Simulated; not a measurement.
# C3H7FO2 at 8 levels of theory: results, times and hardware

C3H7FO2 (SMILES OCC(O)CF) has 13 atoms, and is taken here as neutral and with spin multiplicity 1. A run at the CCSD(T)/def2-TZVPP level (284 basis functions) finished in 13 s, on one NVIDIA H100 GPU and 2 threads of an AMD EPYC 7R13 (Zen 3). Every run below took under a minute.

Neighbour distances include: C–F 1.38 Å, C–O 1.41 to 1.42 Å, C–C 1.51 Å, O–H 0.96 Å. Single points, run with an electronic-structure code. Each one ran with one NVIDIA H100 GPU and 2 threads of an AMD EPYC 7R13 (Zen 3).

| Method | Basis | Energy (hartree) | Correlation energy (hartree) | HOMO–LUMO gap (eV) | Dipole (D) | Wall time | Notes |
| --- | --- | --- | --- | --- | --- | --- | --- |
| PBE-D4 | def2-TZVPP (284 functions) | −368.55925 | – | 6.11 | 2.37 | 4.1 s | also forces |
| r²SCAN-D4 | def2-TZVPP (284 functions) | −368.77918 | – | 7.23 | 2.43 | 4.3 s | also forces |
| B3LYP-D4 | def2-TZVPP (284 functions) | −368.98336 | – | 8.05 | 2.48 | 5.5 s | also forces |
| PBE0-D4 | def2-TZVPP (284 functions) | −368.57468 | – | 8.68 | – | 4.2 s |  |
| ωB97X-V | def2-TZVPP (284 functions) | −368.85004 | – | 13.13 | – | 8.0 s |  |
| B2PLYP | def2-TZVPP (284 functions) | −368.70465 | – | – | – | 5.5 s | 6 frozen orbitals |
| MP2 | def2-QZVPP (552 functions) | −368.33988 | −1.33894 | – | – | 5.5 s | 6 frozen orbitals |
| CCSD(T) | def2-TZVPP (284 functions) | −368.30512 | −1.32103 | – | – | 13 s | 6 frozen orbitals |

No ratio to PBE-D4/def2-TZVPP is drawn for the higher levels, because of different settings or a GPU on a shared host. A busy host probably lengthened several of these runs.

The CCSD(T)/def2-TZVPP run was launched with `dft run in.yaml --threads 2 --pin off --events-out ev --progress --plain --max-ram 22528MiB --backend cuda --devices 0, --max-vram 18GiB`.

Times are wall-clock times, each measured once on a host shared with other jobs, which makes it rough. Other jobs may have used the GPU too. The times of the program are those of a development build of December 2026. Unless noted, its times include a search for a lower state from other starts. The results hold for the settings shown, and need not be converged.
